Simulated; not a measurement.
# AlSiNH6O: results and run times by method

AlSiNH6O has 10 atoms, and is taken here as neutral and with spin multiplicity 1. A geometry optimisation at the B3LYP-D4/6-31G* level (80 basis functions) took 49 s, on 1 thread of an AMD EPYC 9R45 (Zen 5). Every run below took under a minute.

Neighbour distances at the start include: Si–O 1.68 Å, Al–O 1.78 Å, Al–N 1.92 Å, Si–H 1.46 Å. Geometry optimisations, run with an electronic-structure code.

| Method | Basis | Energy (hartree) | Dipole (D) | Wall time | Hardware |
| --- | --- | --- | --- | --- | --- |
| LDA | STO-3G (34 functions) | −654.19563 | 1.07 | 20 s | 1 thread, Arm Neoverse V1 |
| PBE-D4 | 6-31G (56 functions) | −665.05000 | 1.34 | 46 s | 1 thread, Arm Neoverse V1 |
| B3LYP-D4 | 6-31G* (80 functions) | −665.64146 | 1.66 | 49 s | 1 thread, AMD EPYC 9R45 (Zen 5) |

No ratio to PBE-D4/6-31G is drawn for B3LYP-D4/6-31G*, since the runs differ in hardware and settings.

The B3LYP-D4/6-31G* run was launched with `dft run input.yaml --threads 1 --pin off --max-ram 2048MiB --backend cpu --events-out ev --progress --plain --runs-dir out`.

Each time is the wall time of a single run on a host shared with other jobs, which makes it rough. The program was a development build of December 2026, and later builds may differ in speed. Unless noted, its times include a search for a lower state from other starts. Results belong to these settings; their convergence is not shown here.
